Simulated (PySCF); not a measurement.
# Timings for C11H16GeOSi: OPBE and PBE0

C11H16GeOSi (SMILES C[Si](C)(C)c1ccc2ccoc2[c]1[GeH3]) has 30 atoms, and is taken here as neutral and with spin multiplicity 1. A run at the PBE0/6-31G* level (250 basis functions) took 38 s in PySCF, on 1 thread of an Arm Neoverse V2.

Neighbour distances include: Ge–C 1.95 Å, Si–C 1.90 to 1.91 Å, C–O 1.35 Å, C–C 1.35 to 1.43 Å. Single point, run with PySCF 2.14.0 (with in-house routines). Settings: 6-31G* (250 functions); density fitting. PBE0 took 38 s on 1 thread of an Arm Neoverse V2. Result: energy −2869.24880 hartree, HOMO–LUMO gap 5.64 eV, dipole 1.26 D.

Another geometry was used too. Neighbour distances include: Ge–C 1.95 Å, Si–C 1.91 Å, C–O 1.36 Å, C–C 1.35 to 1.43 Å. Single point, computed with PySCF 2.14.0 (with in-house routines). Settings: 6-31G* (250 functions); density fitting. OPBE took 82 s on 1 thread of an Arm Neoverse V2. Result: energy −2870.55789 hartree, HOMO–LUMO gap 3.87 eV, dipole 1.13 D.

Each time is the wall time of a single run on a shared host, where other jobs can slow it. Results belong to these settings; their convergence is not shown here.
